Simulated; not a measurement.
# How long does CCSD(T) take for AlBSiH6O?

AlBSiH6O has 10 atoms, and is taken here with a charge of −1 and with spin multiplicity 2. A run at the CCSD(T)/aug-cc-pVDZ level (154 basis functions) finished in 4.5 min, on 2 threads of an Intel Xeon 6975P-C (Granite Rapids). Every run below took under five minutes.

Neighbour distances include: Si–O 1.66 Å, Al–B 2.15 Å, B–O 1.36 Å, Si–H 1.48 to 1.49 Å. Single point, computed with an electronic-structure code. Settings: aug-cc-pVDZ (154 functions); unrestricted; density fitting. CCSD(T) (no frozen orbitals) took 4.5 min on 2 threads of an Intel Xeon 6975P-C (Granite Rapids). Result: energy −634.48710 hartree, correlation energy −0.56871 hartree.

Another geometry was used too. Neighbour distances include: Si–O 1.68 Å, Al–B 2.14 Å, B–O 1.38 Å, Si–H 1.40 to 1.51 Å. The geometry need not be a minimum. Single point with forces, run with an electronic-structure code. Settings: 6-31G* (76 functions); unrestricted. PBE took 1.5 s on 2 threads of an Intel Xeon 6975P-C (Granite Rapids). Result: energy −635.15354 hartree.

The CCSD(T)/aug-cc-pVDZ run was launched with `dft run in.yaml --threads 2 --pin off --events-out ev --progress --plain --max-ram 4352MiB`.

Each time is the wall time of a single run on a shared host, where other jobs can slow it. The program was a development build of December 2026, and later builds may differ in speed. Unless noted, its times include a search for a lower state from other starts. The results hold for the settings shown, and need not be converged.
